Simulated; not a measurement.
# C2H7BGa: results and run times by method

C2H7BGa (SMILES CB[CH2][GaH+]) has 11 atoms, and is taken here with a charge of +1 and with spin multiplicity 1. A run at the r²SCAN-D4/def2-SVP level (109 basis functions) took 2.1 s, on 2 threads of an Arm Neoverse V2. Every run below took under ten seconds.

Neighbour distances include: Ga–C 2.09 Å, B–C 1.55 to 1.57 Å, Ga–H 1.62 Å, C–H 1.09 to 1.10 Å. Single points, run with an electronic-structure code. Hardware for each run: 2 threads of an Arm Neoverse V2.

| Method | Basis | Energy (hartree) | Wall time | Notes |
| --- | --- | --- | --- | --- |
| r²SCAN-D4 | def2-SVP (109 functions) | −2029.42750 | 2.1 s | no search from other starts |
| HF | STO-3G (40 functions) | −2003.92258 | 0.20 s |  |

No ratio is drawn from the two times, since the runs differ in settings.

The r²SCAN-D4/def2-SVP run was launched with `dft run input.yaml --threads 2 --pin off --max-ram 4350MiB --events-out events.jsonl --progress --plain --runs-dir runs`.

Times are wall-clock times, each measured once on a host shared with other jobs, which makes it rough. The times of the program are those of a development build of December 2026. Unless noted, its times include a search for a lower state from other starts. The results hold for the settings shown, and need not be converged.
